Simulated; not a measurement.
# Si2NH5O at 2 levels of theory: results, times and hardware

Si2NH5O has 9 atoms, and is taken here as neutral and with spin multiplicity 1. A geometry optimisation at the PBE0-D4/def2-TZVP level (166 basis functions) needed 1.9 min, on 2 threads of an Arm Neoverse V1.

Neighbour distances at the start include: Si–O 1.69 Å, Si–N 1.74 to 1.77 Å, Si–H 1.52 to 1.53 Å, O–H 0.97 Å. Geometry optimisation, computed with an electronic-structure code. Settings: def2-TZVP (166 functions). PBE0-D4 took 1.9 min on 2 threads of an Arm Neoverse V1. Result: energy −711.72652 hartree, dipole 0.57 D.

Neighbour distances at the start include: Si–O 1.65 Å, Si–N 1.57 to 1.61 Å, Si–H 1.50 to 1.55 Å, O–H 1.00 Å. Geometry optimisation, run with an electronic-structure code. Settings: def2-SVP (89 functions). PBE-D4 took 68 s on 2 threads of an Arm Neoverse V1. Result: energy −711.23164 hartree, dipole 2.00 D.

The PBE0-D4/def2-TZVP run was launched with `dft run in.yaml --threads 2 --pin off --events-out ev --progress --plain --max-ram 4352MiB`.

Each time is the wall time of a single run on a host shared with other jobs, which makes it rough. The program was a development build of December 2026, and later builds may differ in speed. Unless noted, its times include a search for a lower state from other starts. The results hold for the settings shown, and need not be converged.
